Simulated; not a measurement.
# The cost of calculations on C2H7GeNOSi

C2H7GeNOSi (SMILES C[O][GeH2][SiH2]C#N) has 13 atoms, and is taken here as neutral and with spin multiplicity 1. A run at the CCSD(T)/def2-SVP level (141 basis functions) needed 41 s, on 2 threads of an Intel Xeon at 2.7 GHz. Every run below took under a minute.

Neighbour distances include: Ge–Si 2.40 Å, Ge–O 1.78 Å, Si–C 1.86 Å, C–O 1.40 Å. Single points, computed with an electronic-structure code. Hardware for each run: 2 threads of an Intel Xeon at 2.7 GHz.

| Method | Basis | Energy (hartree) | Correlation energy (hartree) | Wall time | Notes |
| --- | --- | --- | --- | --- | --- |
| MP2 | def2-TZVPP (312 functions) | −2574.65292 | −1.12643 | 20 s | 18 frozen orbitals |
| CCSD(T) | def2-SVP (141 functions) | −2573.91994 | −1.01071 | 41 s | 18 frozen orbitals |

No ratio is drawn from the two times, since the runs differ in settings.

Another geometry was used too. Neighbour distances include: Ge–Si 2.36 Å, Ge–O 1.76 Å, Si–C 1.87 Å, C–O 1.41 Å. Single point, computed with an electronic-structure code. Settings: def2-SVP (141 functions); no search from other starts. r²SCAN-D4 took 2.2 s on 2 threads of an Intel Xeon at 2.7 GHz. Result: energy −2576.21882 hartree, HOMO–LUMO gap 4.75 eV.

The CCSD(T)/def2-SVP run was launched with `dft run input.yaml --threads 2 --pin off --max-ram 5220MiB --events-out events.jsonl --progress --plain --runs-dir runs`.

Each time is the wall time of a single run on a host shared with other jobs, which makes it rough. The times of the program are those of a development build of December 2026. Unless noted, its times include a search for a lower state from other starts. Results belong to these settings; their convergence is not shown here.
